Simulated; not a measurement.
# What r²SCAN and CCSD(T) cost for SnSiNH7O

SnSiNH7O (SMILES [NH3+][SnH-][O][SiH3]) has 11 atoms, and is taken here as neutral and with spin multiplicity 1. A run at the CCSD(T)/def2-SVP level (107 basis functions) took 11 s, on 2 threads of an Arm Neoverse V2. Every run below took under a minute.

Neighbour distances include: Sn–O 2.08 Å, Sn–N 2.38 Å, Si–O 1.64 Å, Sn–H 1.79 Å. Single points, run with an electronic-structure code. Settings: core potential. Hardware for each run: 2 threads of an Arm Neoverse V2.

| Method | Basis | Energy (hartree) | Correlation energy (hartree) | HOMO–LUMO gap (eV) | Dipole (D) | Wall time | Notes |
| --- | --- | --- | --- | --- | --- | --- | --- |
| PBE0 | def2-TZVPD (239 functions) | −637.84861 | – | 4.99 | 4.53 | 8.7 s | also forces |
| MP2 | def2-TZVPP (252 functions) | −636.73505 | −0.92001 | – | – | 6.0 s | 11 frozen orbitals |
| CCSD(T) | def2-SVP (107 functions) | −636.17994 | −0.64429 | – | – | 11 s | 11 frozen orbitals |

No ratio to PBE0/def2-TZVPD is drawn for MP2/def2-TZVPP or CCSD(T)/def2-SVP, since the runs differ in settings.

Another geometry was used too. Neighbour distances include: Sn–O 2.06 Å, Sn–N 2.51 Å, Si–O 1.60 Å, Sn–H 1.89 Å. Single point, computed with an electronic-structure code. Settings: def2-SVP (107 functions); no search from other starts; core potential. r²SCAN-D4 took 1.9 s on 2 threads of an Arm Neoverse V2. Result: energy −637.81381 hartree.

The CCSD(T)/def2-SVP run was launched with `dft run input.yaml --threads 2 --pin off --max-ram 4350MiB --events-out events.jsonl --progress --plain --runs-dir runs`.

Times are wall-clock times, each measured once on a shared host, where other jobs can slow it. The times of the program are those of a development build of December 2026. Unless noted, its times include a search for a lower state from other starts. The results hold for the settings shown, and need not be converged.
